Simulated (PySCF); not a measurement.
# How long does PBE0 take for C3H3O2S?

C3H3O2S (SMILES C#CCS(=O)[O-]) has 9 atoms, and is taken here with a charge of −1 and with spin multiplicity 1. An NMR calculation at the PBE0/pcSseg-1 level (124 basis functions) finished in 15 s in PySCF, on 1 thread of an Arm Neoverse N1. Every run below took under a minute.

Neighbour distances: S–O 1.48 to 1.49 Å, C–S 2.00 Å, C–C 1.20 to 1.41 Å, C–H 1.05 to 1.09 Å. NMR calculations with field gradients, run with PySCF 2.14.0 (with in-house routines). Settings: density fitting. Each run used 1 thread of an Arm Neoverse N1.

| Method | Basis | Mean C shielding (ppm) | Mean H shielding (ppm) | HOMO–LUMO gap (eV) | Wall time | Notes |
| --- | --- | --- | --- | --- | --- | --- |
| B97-2 | def2-SVPD (157 functions) | 127.9 | 30.02 | 5.05 | 21 s |  |
| PBE0 | pcSseg-1 (124 functions) | 111.6 | 29.89 | 5.42 | 15 s |  |
| ωB97X-D | aug-pcSseg-1 (190 functions) | 108.7 | 29.47 | 7.94 | 37 s | continuum solvent, chloroform |

No ratio to B97-2/def2-SVPD is drawn for PBE0/pcSseg-1 or ωB97X-D/aug-pcSseg-1, since the runs differ in settings.

Each time is the wall time of a single run on a host shared with other jobs, which makes it rough. The results hold for the settings shown, and need not be converged.
